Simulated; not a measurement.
# The cost of calculations on GeSi2H4F

GeSi2H4F has 8 atoms, and is taken here with a charge of +1 and with spin multiplicity 1. A run at the CCSD(T)/def2-SVP level (102 basis functions) needed 4.2 s, on 2 threads of an Intel Xeon 6975P-C (Granite Rapids). Every run below took under ten seconds.

Neighbour distances include: Ge–Si 2.55 Å, Ge–F 2.07 Å, Si–Si 2.35 Å, Si–F 1.79 Å. Single points, computed with an electronic-structure code. Each one ran with 2 threads of an Intel Xeon 6975P-C (Granite Rapids).
- PBE0 (def2-TZVPD, 216 functions; also forces): 4.8 s; energy −2757.44092 hartree, HOMO–LUMO gap 3.20 eV
- MP2 (def2-TZVPP, 219 functions; 20 frozen orbitals): 4.2 s; energy −2755.52775 hartree, correlation energy −0.69028 hartree
- CCSD(T) (def2-SVP, 102 functions; 20 frozen orbitals): 4.2 s; energy −2754.86315 hartree, correlation energy −0.62273 hartree

No ratio to PBE0/def2-TZVPD is drawn for MP2/def2-TZVPP or CCSD(T)/def2-SVP, since the runs differ in settings.

The CCSD(T)/def2-SVP run was launched with `dft run input.yaml --threads 2 --pin off --max-ram 4350MiB --events-out events.jsonl --progress --plain --runs-dir runs`.

Each time is the wall time of a single run on a shared host, where other jobs can slow it. The times of the program are those of a development build of December 2026. Unless noted, its times include a search for a lower state from other starts. The results hold for the settings shown, and need not be converged.
